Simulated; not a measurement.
# How long does CCSD(T) take for C5H7ClSi?

C5H7ClSi (SMILES C[Si]1(Cl)C=CC=C1) has 14 atoms, and is taken here as neutral and with spin multiplicity 1. A run at the CCSD(T)/def2-SVP level (141 basis functions) finished in 29 s, on 2 threads of an Intel Xeon Platinum 8259CL (Cascade Lake).

Neighbour distances: Si–Cl 2.10 Å, Si–C 1.88 Å, C–C 1.36 to 1.49 Å, C–H 1.10 to 1.11 Å. Single points, computed with an electronic-structure code. Each one ran with 2 threads of an Intel Xeon Platinum 8259CL (Cascade Lake).

| Method | Basis | Energy (hartree) | Correlation energy (hartree) | Wall time | Notes |
| --- | --- | --- | --- | --- | --- |
| MP2 | def2-TZVPP (337 functions) | −943.08885 | −1.10912 | 20 s | 15 frozen orbitals |
| CCSD(T) | def2-SVP (141 functions) | −942.49291 | −0.98786 | 29 s | 15 frozen orbitals |

No cost ratio is given, since the runs differ in settings.

Another geometry was used too. Neighbour distances: Si–Cl 2.03 Å, Si–C 1.89 to 1.90 Å, C–C 1.34 to 1.46 Å, C–H 1.08 to 1.09 Å. Single point, run with an electronic-structure code. Settings: def2-SVP (141 functions); no search from other starts. r²SCAN-D4 took 3.3 s on 2 threads of an Intel Xeon Platinum 8259CL (Cascade Lake). Result: energy −943.91796 hartree, HOMO–LUMO gap 3.41 eV.

The CCSD(T)/def2-SVP run was launched with `dft run input.yaml --threads 2 --pin off --max-ram 5220MiB --events-out events.jsonl --progress --plain --runs-dir runs`.

Each time is the wall time of a single run on a shared host, where other jobs can slow it. The times of the program are those of a development build of December 2026. Unless noted, its times include a search for a lower state from other starts. Results belong to these settings; their convergence is not shown here.
